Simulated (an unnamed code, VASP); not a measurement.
The cost of calculations on Ga2SnO2

The system is a crystal of composition Ga2SnO2. A run at the r²SCAN level (5 atoms, 12×12×4 k mesh) took 31 s in the unnamed code, on 1 thread of an Intel Xeon Platinum 8259CL (Cascade Lake).

Starting cell: 5 atoms, space group P3m1, edges of 3.078, 3.078 and 9.923 Å, angles of 90°, 90° and 120°, 16.28 Å³ per atom. Relaxation of cell and atoms, computed with VASP 6.6.1. Settings: plane waves to 600 eV with PAW (Ga_d, O, Sn_d); a 12×12×4 k mesh; no spin polarisation; PBE. Result: relaxed volume 15.27 Å³/atom, no gap.

Another cell: 5 atoms, space group P3m1, edges of 3.086, 3.086 and 9.300 Å, angles of 90°, 90° and 120°, 15.34 Å³ per atom. Single point with forces and stress, run with the unnamed code. Settings: plane waves to 500 eV with PAW; a 12×12×4 k mesh; no spin polarisation. r²SCAN took 31 s on 1 thread of an Intel Xeon Platinum 8259CL (Cascade Lake). Result: no gap, pressure −4.7 GPa, largest force 0.462 eV/Å.

The r²SCAN run was launched with:
    dft run input.yaml --threads 1 --pin off --max-ram 2560MiB --backend cpu --events-out ev --progress --plain --runs-dir out

Times are wall-clock times, each measured once on a host shared with other jobs, which makes it rough. The times of the unnamed code are those of a development build of December 2026. The results hold for the settings shown, and need not be converged.
